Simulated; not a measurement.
# C3H9O3Ti at 3 levels of theory: results, times and hardware

C3H9O3Ti has 16 atoms, and is taken here with a charge of +1 and with spin multiplicity 3, which need not be its ground state. A run at the PBE0-D4/def2-TZVP level (285 basis functions) needed 22 s, on 4 threads of an Arm Neoverse V1.

Neighbour distances: Ti–O 1.79 Å, C–O 1.39 Å, C–H 1.12 Å. Single points, run with an electronic-structure code. Settings: def2-TZVP (285 functions); unrestricted; no search from other starts. Each run used 4 threads of an Arm Neoverse V1.

| Method | Energy (hartree) | Wall time | Notes |
| --- | --- | --- | --- |
| PBE-D4 | −1194.21284 | 9.5 s | started from an earlier run |
| B97M-V | −1194.52455 | 38 s | started from an earlier run |
| PBE0-D4 | −1194.21289 | 22 s |  |

No ratio to PBE-D4 is drawn for B97M-V or PBE0-D4, because of different settings or a start from an earlier run.

The PBE0-D4 run was launched with `dft run in.yaml --threads 4 --pin off --events-out ev --progress --plain --max-ram 4787MiB`.

Each time is the wall time of a single run on a host shared with other jobs, which makes it rough. The times of the program are those of a development build of December 2026. The results hold for the settings shown, and need not be converged.
